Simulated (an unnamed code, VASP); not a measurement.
# What r²SCAN cost for Cs3Tl3N2

The system is a crystal of composition Cs3Tl3N2. A run at the r²SCAN level (8 atoms, 6×6×6 k mesh) finished in 82 s in the unnamed code, on 1 thread of an Arm Neoverse V1.

Starting cell: 8 atoms, space group P-62m, edges of 7.555, 7.555 and 5.613 Å, angles of 90°, 90° and 120°, 34.68 Å³ per atom. Relaxation of cell and atoms, computed with VASP 6.6.1. Settings: plane waves to 600 eV with PAW (Cs_sv, N, Tl_d); a 6×6×6 k mesh; no spin polarisation; PBE. Result: relaxed volume 34.82 Å³/atom, no gap.

Another cell: 8 atoms, space group P-62m, edges of 7.562, 7.562 and 5.622 Å, angles of 90°, 90° and 120°, 34.80 Å³ per atom. Single point with forces and stress, run with the unnamed code. Settings: plane waves to 500 eV with PAW; a 6×6×6 k mesh; no spin polarisation. r²SCAN took 82 s on 1 thread of an Arm Neoverse V1. Result: no gap, pressure −1.0 GPa, largest force 0.085 eV/Å.

The r²SCAN run was launched with `dft run input.yaml --threads 1 --pin off --max-ram 2560MiB --backend cpu --events-out ev --progress --plain --runs-dir out`.

Times are wall-clock times, each measured once on a shared host, where other jobs can slow it. The times of the unnamed code are those of a development build of December 2026. The results hold for the settings shown, and need not be converged.
